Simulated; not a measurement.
# Timings for BSiH2Cl2F: HF and r²SCAN

BSiH2Cl2F (SMILES B[Si](F)(Cl)Cl) has 7 atoms, and is taken here as neutral and with spin multiplicity 1. A run at the r²SCAN-D4/def2-SVP level (92 basis functions) took 2.3 s, on 1 thread of an Intel Xeon Platinum 8259CL (Cascade Lake).

Neighbour distances: Si–Cl 2.03 Å, Si–F 1.62 Å, B–Si 1.95 Å, B–H 1.17 Å. Single points, computed with an electronic-structure code. Each run used 1 thread of an Intel Xeon Platinum 8259CL (Cascade Lake).

| Method | Basis | Energy (hartree) | HOMO–LUMO gap (eV) | Wall time | Notes |
| --- | --- | --- | --- | --- | --- |
| r²SCAN-D4 | def2-SVP (92 functions) | −1335.28853 | 4.14 | 2.3 s | no search from other starts |
| HF | STO-3G (39 functions) | −1318.44610 | – | 0.42 s |  |

No ratio is drawn from the two times, since the runs differ in settings.

The r²SCAN-D4/def2-SVP run was launched with `dft run input.yaml --threads 1 --pin off --max-ram 2610MiB --events-out events.jsonl --progress --plain --runs-dir runs`.

Each time is the wall time of a single run on a shared host, where other jobs can slow it. The times of the program are those of a development build of December 2026. Unless noted, its times include a search for a lower state from other starts. The results hold for the settings shown, and need not be converged.
